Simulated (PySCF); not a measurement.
# The cost of calculations on C7H11ErO2

C7H11ErO2 has 21 atoms, and is taken here as neutral and with spin multiplicity 1. A run at the M06-L level (214 basis functions) needed 41 s in PySCF, on 4 threads of an Arm Neoverse V2, building on an earlier run.

Neighbour distances include: Er–O 2.02 Å, Er–C 2.66 to 2.67 Å, C–O 1.38 Å, C–C 1.41 to 1.42 Å. Single points with forces, computed with PySCF 2.14.0. Settings: Er lcecp-1-SVP with ECP57, C def2-SVP, H def2-SVP, O def2-SVP (214 functions); density fitting; 11 f electrons in the core, outside the multiplicity; started from an earlier run. Each one ran with 4 threads of an Arm Neoverse V2.
- BP86: 22 s; energy −461.93553 hartree, HOMO–LUMO gap 3.44 eV, dipole 0.38 D
- M06-L: 41 s; energy −461.83331 hartree, HOMO–LUMO gap 4.38 eV, dipole 0.45 D

No ratio is drawn from the two times, because of a start from an earlier run.

The M06-L run was launched with `OMP_NUM_THREADS=4 python run.py`.

Times are wall-clock times, each measured once on a shared host, where other jobs can slow it. The results hold for the settings shown, and need not be converged.
